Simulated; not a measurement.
# Cu31O16 at 2 levels of theory: results, times and hardware

The system is a supercell of composition Cu31O16 with a charge of −2 per cell. A run at the HSE06 level (47 atoms, 1×1×1 shifted k mesh) needed 53 s, on one NVIDIA GB300 GPU and 8 threads of an Arm Neoverse V2. Every run below took under a minute.

Cell: 47 atoms, edges of 8.445 Å, angles of 90°, 12.81 Å³ per atom. Single points with forces, populations and analysis of states, run with an electronic-structure code. Settings: a 1×1×1 shifted k mesh; spin-polarised; symmetry off. Each run used one NVIDIA GB300 GPU and 8 threads of an Arm Neoverse V2.

| Method | Basis | Gap (eV) | Largest force (eV/Å) | Net moment (μB) | Wall time |
| --- | --- | --- | --- | --- | --- |
| r²SCAN | PAW, 500 eV | 0.09 | 0.078 | 0.98 | 7.5 s |
| HSE06 | PAW, 420 eV | 0.49 | 0.170 | 1.00 | 53 s |

No ratio is drawn from the two times, since the runs differ in settings. At one k point in this cell, the results of HSE06 may be off.

Starting cell: 47 atoms, edges of 8.445 Å, angles of 90°, 12.81 Å³ per atom. Its atoms' positions may differ from those above. Relaxation of the atoms, computed with an electronic-structure code. Further output: populations and analysis of states. Settings: plane waves to 420 eV with PAW; a 1×1×1 shifted k mesh; spin-polarised; symmetry off. HSE06 took 54 s on one NVIDIA GB200 GPU and 8 threads of an Arm Neoverse V2. Result: gap 0.49 eV, net moment 1.00 μB.

At one k point in this cell, the results of HSE06 may be off.

The HSE06 (single point) run was launched with `dft run in.yaml --threads 8 --pin off --max-ram 118750MiB --runs-dir r --events-out ev --progress --plain --backend cuda --devices 0,`.

Times are wall-clock times, each measured once on a host shared with other jobs, which makes it rough. Other jobs may have used the GPU too. The program was a development build of December 2026, and later builds may differ in speed. With spin, its times can include a search for a lower state. Gaps lie between the cell's highest filled and lowest empty level on the k mesh. The 1×1×1 mesh is coarse, and a denser one would cost more. The results hold for the settings shown, and need not be converged.
